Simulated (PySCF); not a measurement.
# Si2H4O3F2: results and run times by method

Si2H4O3F2 (SMILES O[SiH](O)O[SiH](F)F) has 11 atoms, and is taken here as neutral and with spin multiplicity 1. A run at the PBE0/def2-SVP level (126 basis functions) finished in 96 s in PySCF, on 1 thread of an Intel Xeon at 2.7 GHz. Every run below took under five minutes.

Neighbour distances: Si–F 1.58 to 1.59 Å, Si–O 1.60 to 1.63 Å, Si–H 1.46 to 1.47 Å, O–H 0.96 Å. Single points with forces, run with PySCF 2.14.0. Each run used 1 thread of an Intel Xeon at 2.7 GHz.

| Method | Basis | Energy (hartree) | HOMO–LUMO gap (eV) | Dipole (D) | Wall time |
| --- | --- | --- | --- | --- | --- |
| BLYP | 6-31G* (114 functions) | −1006.92999 | 7.46 | 2.21 | 82 s |
| HF | def2-SVP (126 functions) | −1003.47517 | 17.79 | 2.43 | 33 s |
| B3LYP | 6-31G* (114 functions) | −1007.04254 | 9.69 | 2.26 | 87 s |
| PBE0 | def2-SVP (126 functions) | −1005.87166 | 10.36 | 2.32 | 96 s |

On like hardware and at like settings, B3LYP/6-31G* took about 1.1 times as long as BLYP/6-31G*. No ratio to BLYP/6-31G* is drawn for PBE0/def2-SVP, since the runs differ in settings.

The PBE0/def2-SVP run was launched with `OMP_NUM_THREADS=1 python calc.py`.

Times are wall-clock times, each measured once on a shared host, where other jobs can slow it. Results belong to these settings; their convergence is not shown here.
